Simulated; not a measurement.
Zr8CoO16: results and run times by method

The system is a supercell of composition Zr8CoO16 with a charge of +2 per cell. A run at the r²SCAN level (25 atoms, 1×1×1 shifted k mesh) finished in 10 s, on one NVIDIA H100 GPU and 2 threads of an AMD EPYC 7R13 (Zen 3). Every run below took under a minute.

Cell: 25 atoms, edges of 7.357 Å, angles of 121°, 121° and 88.2°, 11.08 Å³ per atom. Single points with forces, run with an electronic-structure code. Settings: a 1×1×1 shifted k mesh; spin-polarised; total moment held. Hardware for each run: one NVIDIA H100 GPU and 2 threads of an AMD EPYC 7R13 (Zen 3).

Method  Basis        Gap (eV)  Largest force (eV/Å)  Net moment (μB)  Wall time
LDA     PAW, 420 eV  0.95      –                     1.00             8.1 s
PBE     PAW, 550 eV  1.32      0.012                 1.00             7.9 s
r²SCAN  PAW, 500 eV  1.83      –                     1.00             10 s

No ratio to PBE is drawn for r²SCAN, since the runs differ in settings.

Each time is the wall time of a single run on a host shared with other jobs, which makes it rough. Other jobs may have used the GPU too. The times of the program are those of a development build of December 2026. With spin, its times can include a search for a lower state. Gaps lie between the cell's highest filled and lowest empty level on the k mesh. The 1×1×1 mesh is coarse, and a denser one would cost more. The results hold for the settings shown, and need not be converged.
